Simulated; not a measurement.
# Timings for Ta3Pt: PBE, r²SCAN and more

The system is a crystal of composition Ta3Pt. A run at the r²SCAN level (4 atoms, 10×10×10 k mesh) finished in 10 s, on 1 thread of an Intel Xeon Platinum 8375C (Ice Lake). Every run below took under a minute.

Cell: 4 atoms, space group Pm-3m, edges of 4.103 Å, angles of 90°, 17.26 Å³ per atom. Single points with forces and stress, computed with an electronic-structure code. Settings: plane waves to 420 eV with PAW; no spin polarisation.
- LDA (8×8×8 mesh; also Bader charges and fields on a grid): 24 s on 1 thread of an Arm Neoverse V2; no gap, pressure −9.8 GPa
- PBE (10×10×10 mesh; also populations): 5.6 s on 1 thread of an Intel Xeon Platinum 8375C (Ice Lake); no gap, pressure 3.1 GPa

No cost ratio is given, since the runs differ in hardware and settings.

Another cell: 4 atoms, space group Pm-3m, edges of 4.250 Å, angles of 90°, 19.19 Å³ per atom. Single point with forces and stress, run with an electronic-structure code. Settings: plane waves to 500 eV with PAW; a 10×10×10 k mesh; no spin polarisation. r²SCAN took 10 s on 1 thread of an Intel Xeon Platinum 8375C (Ice Lake). Result: no gap, pressure −19.9 GPa.

The r²SCAN run was launched with `dft run input.yaml --threads 1 --pin off --max-ram 2560MiB --backend cpu --events-out ev --progress --plain --runs-dir out`.

Each time is the wall time of a single run on a host shared with other jobs, which makes it rough. The program was a development build of December 2026, and later builds may differ in speed. The results hold for the settings shown, and need not be converged.
